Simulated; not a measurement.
How long does RPA@PBE take for Pd4H7?

Pd4H7 has 11 atoms, and is taken here as neutral and with spin multiplicity 2. A run at the RPA@PBE/def2-TZVP level (202 basis functions) took 20 s, on 4 threads of an Arm Neoverse V1, building on an earlier run. Every run below took under five minutes.

Neighbour distances: Pd–Pd 2.63 to 2.80 Å, Pd–H 1.67 to 1.83 Å. Single points, computed with an electronic-structure code. Settings: def2-TZVP (202 functions); unrestricted; no search from other starts; core potential; started from an earlier run. Each one ran with 4 threads of an Arm Neoverse V1.

Method     Energy (hartree)  Correlation energy (hartree)  Dipole (D)  Wall time  Notes
LDA        −514.99644        –                             –           3.6 s
PBE-D4     −515.98514        –                             1.05        8.0 s      also forces
r²SCAN-D4  −516.07691        –                             –           18 s
PBE0-D4    −515.82464        –                             –           14 s
ωB97M-V    −515.50098        –                             –           2.4 min
B2PLYP     −515.26021        –                             –           25 s       no frozen orbitals
MP2        −514.27419        −2.14700                      –           14 s       no frozen orbitals
RPA@PBE    −514.91482        −2.95752                      –           20 s       no frozen orbitals

No ratio to PBE-D4 is drawn for the higher levels, since the runs differ in settings. ⟨S²⟩ of the unrestricted determinant reaches 1.49, against 0.75 for a pure spin state.

The RPA@PBE run was launched with:
    dft run in.yaml --threads 4 --pin off --events-out ev --progress --plain --max-ram 4787MiB

Times are wall-clock times, each measured once on a shared host, where other jobs can slow it. The times of the program are those of a development build of December 2026. The results hold for the settings shown, and need not be converged.
